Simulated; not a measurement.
Ga16SiAs14: results and run times by method

The system is a supercell of composition Ga16SiAs14 with a charge of −1 per cell. A run at the HSE06 level (31 atoms, 1×1×1 shifted k mesh) took 77 s, on one NVIDIA H100 GPU and 2 threads of an AMD EPYC 7R13 (Zen 3), building on an earlier run. Every run below took under five minutes.

Cell: 31 atoms, edges of 9.812 Å, angles of 109.5°, 23.46 Å³ per atom. Single points with forces, computed with an electronic-structure code. Settings: a 1×1×1 shifted k mesh; spin-polarised; total moment held. Hardware for each run: one NVIDIA H100 GPU and 2 threads of an AMD EPYC 7R13 (Zen 3).

Method  Basis                         Gap (eV)  Largest force (eV/Å)  Net moment (μB)  Wall time  Notes
LDA     PAW (an earlier set), 420 eV  0.14      0.272                 1.00             13 s
PBE     PAW (an earlier set), 550 eV  0.23      0.041                 1.00             6.4 s
r²SCAN  PAW (an earlier set), 500 eV  0.51      0.301                 1.00             9.4 s
HSE06   PAW (an earlier set), 420 eV  –         0.276                 –                77 s       started from an earlier run; also populations, field gradients and analysis of states

No ratio to PBE is drawn for r²SCAN or HSE06, since the runs differ in settings. At one k point in this cell, the results of HSE06 may be off.

Times are wall-clock times, each measured once on a shared host, where other jobs can slow it. Other jobs may have used the GPU too. The program was a development build of December 2026, and later builds may differ in speed. With spin, its times can include a search for a lower state. Gaps lie between the cell's highest filled and lowest empty level on the k mesh. The 1×1×1 mesh is coarse, and a denser one would cost more. Results belong to these settings; their convergence is not shown here.
